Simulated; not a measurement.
# Timings for C6H7BF2: HF and r²SCAN

C6H7BF2 (SMILES FB(F)C12CC3CC1C32) has 16 atoms, and is taken here as neutral and with spin multiplicity 1. A run at the r²SCAN-D4/def2-SVP level (161 basis functions) took 2.8 s, on 4 threads of an Arm Neoverse V1. Every run below took under ten seconds.

Neighbour distances: B–F 1.32 Å, C–C 1.48 to 1.55 Å, B–C 1.53 Å, C–H 1.07 to 1.09 Å. Single points, run with an electronic-structure code. Each one ran with 4 threads of an Arm Neoverse V1.
- r²SCAN-D4 (def2-SVP, 161 functions; no search from other starts): 2.8 s; energy −456.85033 hartree
- HF (STO-3G, 52 functions): 0.26 s; energy −449.02117 hartree

No ratio is drawn from the two times, since the runs differ in settings.

The r²SCAN-D4/def2-SVP run was launched with `dft run input.yaml --threads 4 --pin off --max-ram 7830MiB --events-out events.jsonl --progress --plain --runs-dir runs`.

Each time is the wall time of a single run on a shared host, where other jobs can slow it. The program was a development build of December 2026, and later builds may differ in speed. Unless noted, its times include a search for a lower state from other starts. The results hold for the settings shown, and need not be converged.
